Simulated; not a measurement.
How long does CCSD(T) take for CH7OSbSi?

CH7OSbSi (SMILES O[SiH2][CH2][SbH2]) has 11 atoms, and is taken here as neutral and with spin multiplicity 1. A run at the CCSD(T)/def2-TZVPP level (252 basis functions) took 3.5 min, on 4 threads of an Arm Neoverse V2.

Neighbour distances include: C–Sb 2.18 Å, Si–O 1.65 Å, Si–C 1.85 Å, Sb–H 1.71 Å. Single points, run with an electronic-structure code. Settings: core potential. Each run used 4 threads of an Arm Neoverse V2.

Method      Basis                       Energy (hartree)  Correlation energy (hartree)  HOMO–LUMO gap (eV)  Dipole (D)  Wall time  Notes
LDA         def2-TZVPP (252 functions)  −644.90143        –                             4.91                –           1.3 s
revPBE-D4   def2-TZVPP (252 functions)  −647.35212        –                             5.00                –           1.9 s
B97M-V      def2-TZVPP (252 functions)  −647.28781        –                             5.30                –           9.0 s
r²SCAN-D4   def2-TZVPP (252 functions)  −647.38865        –                             5.48                0.99        5.0 s      also forces
HSE06-D4    def2-TZVPP (252 functions)  −647.12413        –                             5.96                –           4.4 s
PBE0-D4     def2-TZVPP (252 functions)  −647.13945        –                             6.71                –           3.7 s
r²SCANh-D4  def2-TZVPP (252 functions)  −647.36889        –                             6.11                –           6.5 s
B2PLYP      def2-TZVPP (252 functions)  −646.96156        –                             –                   –           6.0 s      11 frozen orbitals
MP2         def2-QZVPP (476 functions)  −646.29784        −1.18337                      –                   –           20 s       11 frozen orbitals
RPA@PBE     def2-TZVPP (252 functions)  −646.46760        −1.42742                      –                   –           6.0 s      11 frozen orbitals
CCSD(T)     def2-TZVPP (252 functions)  −646.06363        −0.96606                      –                   –           3.5 min    11 frozen orbitals

At the same numerical settings on the same kind of machine, B2PLYP/def2-TZVPP took about 4.6 times as long as LDA/def2-TZVPP, RPA@PBE/def2-TZVPP about 4.6 times and CCSD(T)/def2-TZVPP about 160 times. No ratio to LDA/def2-TZVPP is drawn for r²SCAN-D4/def2-TZVPP or MP2/def2-QZVPP, since the runs differ in settings.

The CCSD(T)/def2-TZVPP run was launched with:
    dft run in.yaml --threads 4 --pin off --events-out ev --progress --plain --max-ram 10444MiB

Times are wall-clock times, each measured once on a shared host, where other jobs can slow it. The program was a development build of December 2026, and later builds may differ in speed. Unless noted, its times include a search for a lower state from other starts. The results hold for the settings shown, and need not be converged.
